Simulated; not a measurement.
How long does CCSD(T) take for Au3O?

Au3O has 4 atoms, and is taken here with a charge of +1 and with spin multiplicity 1. A run at the CCSD(T)/def2-TZVP level (151 basis functions) needed 2.5 min, on 4 threads of an Arm Neoverse V2, building on an earlier run.

Neighbour distances: Au–Au 3.22 Å, Au–O 2.03 Å. Single points, computed with an electronic-structure code. Settings: def2-TZVP (151 functions); no search from other starts; core potential; started from an earlier run. Hardware for each run: 4 threads of an Arm Neoverse V2.

Method      Energy (hartree)  Correlation energy (hartree)  HOMO–LUMO gap (eV)  Wall time  Notes
PBE-D4      −482.18911        –                             1.20                1.9 s      also forces
B97M-V      −482.07830        –                             1.54                8.0 s
r²SCAN-D4   −482.26963        –                             1.59                3.8 s
HF          −478.98446        –                             9.84                1.4 s
PBE0-D4     −482.03856        –                             3.49                2.2 s
r²SCAN0-D4  −482.06826        –                             3.76                4.6 s
ωB97M-V     −481.86180        –                             7.86                7.5 s
B2PLYP      −481.50439        –                             –                   4.5 s      1 frozen orbital
RPA@PBE     −480.82481        −1.94766                      –                   4.6 s      1 frozen orbital
CCSD(T)     −480.39714        −1.41268                      –                   2.5 min    1 frozen orbital

No ratio to PBE-D4 is drawn for the higher levels, since the runs differ in settings.

The CCSD(T) run was launched with:
    dft run in.yaml --threads 4 --pin off --events-out ev --progress --plain --max-ram 3916MiB

Times are wall-clock times, each measured once on a host shared with other jobs, which makes it rough. The program was a development build of December 2026, and later builds may differ in speed. The results hold for the settings shown, and need not be converged.
